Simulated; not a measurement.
# How long does CCSD(T) take for CHBrI?

CHBrI has 4 atoms, and is taken here with a charge of +1 and with spin multiplicity 1. A run at the CCSD(T)/def2-TZVPP level (143 basis functions) took 82 s, on 2 threads of an Intel Xeon Platinum 8559C (Emerald Rapids). Every run below took under five minutes.

Neighbour distances: I–Br 2.71 Å, C–Br 1.79 Å, Br–H 1.48 Å. Single points, computed with an electronic-structure code. Settings: def2-TZVPP (143 functions); core potential. Each run used 2 threads of an Intel Xeon Platinum 8559C (Emerald Rapids).

| Method | Energy (hartree) | Correlation energy (hartree) | HOMO–LUMO gap (eV) | Wall time | Notes |
| --- | --- | --- | --- | --- | --- |
| PBE-D4 | −2909.54940 | – | – | 9.5 s |  |
| r²SCAN-D4 | −2910.05367 | – | – | 9.5 s |  |
| B3LYP-D4 | −2910.09974 | – | – | 1.8 s |  |
| PBE0-D4 | −2909.63406 | – | 2.34 | 2.3 s |  |
| ωB97M-V | −2909.77085 | – | – | 6.5 s |  |
| CCSD(T) | −2907.87515 | −0.97248 | – | 82 s | 14 frozen orbitals |

At the same numerical settings on the same kind of machine, r²SCAN-D4 took about as long as PBE-D4, ωB97M-V about 0.69 times as long and CCSD(T) about 8.6 times as long. A ratio under one can come from fewer iterations or a quieter host.

The CCSD(T) run was launched with `dft run in.yaml --threads 2 --pin off --events-out ev --progress --plain --max-ram 4352MiB`.

Each time is the wall time of a single run on a host shared with other jobs, which makes it rough. The times of the program are those of a development build of December 2026. Unless noted, its times include a search for a lower state from other starts. The results hold for the settings shown, and need not be converged.
